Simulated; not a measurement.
How long does HSE06 take for Si18N24Cl?

The system is a supercell of composition Si18N24Cl with a charge of −1 per cell. A run at the HSE06 level (43 atoms, 1×1×1 shifted k mesh) took 7.6 s, on one NVIDIA H100 GPU and 2 threads of an AMD EPYC 7R13 (Zen 3), building on an earlier run.

Cell: 43 atoms, edges of 7.663, 7.663 and 8.778 Å, angles of 90°, 90° and 120°, 10.38 Å³ per atom. Single points with forces, computed with an electronic-structure code. Settings: a 1×1×1 shifted k mesh; no spin polarisation. Each one ran with one NVIDIA H100 GPU and 2 threads of an AMD EPYC 7R13 (Zen 3).

Method  Basis                         Gap (eV)  Largest force (eV/Å)  Wall time  Notes
PBE     PAW (an earlier set), 420 eV  4.26      0.015                 1.5 s      started from an earlier run
r²SCAN  PAW (an earlier set), 500 eV  4.88      0.168                 2.2 s
HSE06   PAW (an earlier set), 420 eV  5.68      0.184                 7.6 s      started from an earlier run; also populations and analysis of states

No ratio to PBE is drawn for r²SCAN or HSE06, since the runs differ in settings. The gap is 1.42 eV wider with HSE06 than with PBE.

Times are wall-clock times, each measured once on a host shared with other jobs, which makes it rough. Other jobs may have used the GPU too. The times of the program are those of a development build of December 2026. Gaps lie between the cell's highest filled and lowest empty level on the k mesh. The 1×1×1 mesh is coarse, and a denser one would cost more. Results belong to these settings; their convergence is not shown here.
